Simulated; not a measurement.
Timings for Si3H3F: HF and r²SCAN

Si3H3F has 7 atoms, and is taken here as neutral and with spin multiplicity 1. A run at the r²SCAN-D4/def2-SVP level (83 basis functions) took 1.7 s, on 2 threads of an Intel Xeon Platinum 8259CL (Cascade Lake). Every run below took under ten seconds.

Neighbour distances: Si–Si 2.25 Å, Si–F 1.66 Å, Si–H 1.47 to 1.52 Å. No bond of normal length joins SiH2F and Si2H, which come within 2.48 Å. Single points, computed with an electronic-structure code. Hardware for each run: 2 threads of an Intel Xeon Platinum 8259CL (Cascade Lake).

Method     Basis                    Energy (hartree)  HOMO–LUMO gap (eV)  Wall time  Notes
r²SCAN-D4  def2-SVP (83 functions)  −969.50680        0.86                1.7 s      no search from other starts
HF         STO-3G (35 functions)    −956.31614        –                   0.28 s

No cost ratio is given, since the runs differ in settings.

The r²SCAN-D4/def2-SVP run was launched with:
    dft run input.yaml --threads 2 --pin off --max-ram 4350MiB --events-out events.jsonl --progress --plain --runs-dir runs

Times are wall-clock times, each measured once on a shared host, where other jobs can slow it. The times of the program are those of a development build of December 2026. Unless noted, its times include a search for a lower state from other starts. The results hold for the settings shown, and need not be converged.
